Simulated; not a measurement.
C4H9GeNSi at 4 levels of theory: results, times and hardware

C4H9GeNSi (SMILES C=N[SiH]1C=C[CH2][GeH2]1) has 16 atoms, and is taken here as neutral and with spin multiplicity 1. A run at the CCSD(T)/def2-SVP level (165 basis functions) finished in 57 s, on 4 threads of an Arm Neoverse V2.

Neighbour distances include: Ge–Si 2.40 Å, Ge–C 2.01 Å, Si–N 1.78 Å, Si–C 1.88 Å. Single points, computed with an electronic-structure code. Each run used 4 threads of an Arm Neoverse V2.

Method   Basis                       Energy (hartree)  Correlation energy (hartree)  HOMO–LUMO gap (eV)  Dipole (D)  Wall time  Notes
PBE0     def2-SVPD (234 functions)   −2577.93412       –                             5.73                1.43        8.1 s      also forces
MP2      def2-TZVPP (371 functions)  −2576.75067       −1.22332                      –                   –           14 s       19 frozen orbitals
CCSD(T)  def2-SVP (165 functions)    −2576.04394       −1.12167                      –                   –           57 s       19 frozen orbitals

No ratio to PBE0/def2-SVPD is drawn for MP2/def2-TZVPP or CCSD(T)/def2-SVP, since the runs differ in settings.

Another geometry was used too. Neighbour distances include: Ge–Si 2.34 Å, Ge–C 2.00 Å, Si–N 1.73 Å, Si–C 1.88 Å. Single point, run with an electronic-structure code. Settings: def2-SVP (165 functions); no search from other starts. r²SCAN-D4 took 2.5 s on 4 threads of an Arm Neoverse V2. Result: energy −2578.39468 hartree.

The CCSD(T)/def2-SVP run was launched with:
    dft run input.yaml --threads 4 --pin off --max-ram 7830MiB --events-out events.jsonl --progress --plain --runs-dir runs

Times are wall-clock times, each measured once on a shared host, where other jobs can slow it. The times of the program are those of a development build of December 2026. Unless noted, its times include a search for a lower state from other starts. The results hold for the settings shown, and need not be converged.
